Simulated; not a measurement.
# The cost of calculations on Si2N2H4F2

Si2N2H4F2 has 10 atoms, and is taken here as neutral and with spin multiplicity 1. A run at the CCSD(T)/def2-SVP level (112 basis functions) finished in 22 s, on 2 threads of an Intel Xeon at 2.5 GHz (Skylake/Cascade Lake). Every run below took under a minute.

Neighbour distances include: Si–Si 2.51 Å, Si–F 1.61 Å, Si–N 1.71 to 1.76 Å, Si–H 1.49 Å. Single points, run with an electronic-structure code. Hardware for each run: 2 threads of an Intel Xeon at 2.5 GHz (Skylake/Cascade Lake).

| Method | Basis | Energy (hartree) | Correlation energy (hartree) | Wall time | Notes |
| --- | --- | --- | --- | --- | --- |
| MP2 | def2-TZVPP (264 functions) | −889.53288 | −1.13855 | 15 s | 14 frozen orbitals |
| CCSD(T) | def2-SVP (112 functions) | −888.70789 | −0.93318 | 22 s | 14 frozen orbitals |

No cost ratio is given, since the runs differ in settings.

Another geometry was used too. Neighbour distances include: Si–Si 2.56 Å, Si–F 1.59 Å, Si–N 1.71 to 1.75 Å, Si–H 1.46 Å. Single point, run with an electronic-structure code. Settings: def2-SVP (112 functions); no search from other starts. r²SCAN-D4 took 3.9 s on 2 threads of an Intel Xeon at 2.5 GHz (Skylake/Cascade Lake). Result: energy −890.18384 hartree.

The CCSD(T)/def2-SVP run was launched with `dft run input.yaml --threads 2 --pin off --max-ram 4350MiB --events-out events.jsonl --progress --plain --runs-dir runs`.

Times are wall-clock times, each measured once on a host shared with other jobs, which makes it rough. The times of the program are those of a development build of December 2026. Unless noted, its times include a search for a lower state from other starts. The results hold for the settings shown, and need not be converged.
